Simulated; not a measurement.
# Timings for C5O5Ru: PBE, B2PLYP and more

C5O5Ru has 11 atoms, and is taken here as neutral and with spin multiplicity 3, which need not be its ground state. A run at the B2PLYP/def2-TZVP level (350 basis functions) took 39 s, on 4 threads of an Arm Neoverse V1, building on an earlier run.

Neighbour distances: Ru–C 1.88 to 2.18 Å, C–O 1.16 Å. Single points, computed with an electronic-structure code. Settings: unrestricted; no search from other starts. Each run used 4 threads of an Arm Neoverse V1.
- LDA (def2-TZVP, 350 functions; core potential; started from an earlier run): 5.5 s; energy −657.36086 hartree
- PBE-D4 (def2-TZVP, 350 functions; core potential; started from an earlier run): 11 s; energy −661.32952 hartree
- r²SCAN-D4 (def2-TZVP, 350 functions; core potential; started from an earlier run): 24 s; energy −661.64315 hartree
- HF (STO-3G, 77 functions): 2.3 s; energy −4953.87206 hartree
- PBE0-D4 (def2-TZVP, 350 functions; core potential; started from an earlier run): 37 s; energy −661.22417 hartree
- B2PLYP (def2-TZVP, 350 functions; 10 frozen orbitals; core potential; started from an earlier run): 39 s; energy −661.37022 hartree

No ratio to PBE-D4/def2-TZVP is drawn for r²SCAN-D4/def2-TZVP, PBE0-D4/def2-TZVP or B2PLYP/def2-TZVP, because of a start from an earlier run.

The B2PLYP/def2-TZVP run was launched with `dft run in.yaml --threads 4 --pin off --events-out ev --progress --plain --max-ram 4787MiB`.

Times are wall-clock times, each measured once on a host shared with other jobs, which makes it rough. The times of the program are those of a development build of December 2026. The results hold for the settings shown, and need not be converged.
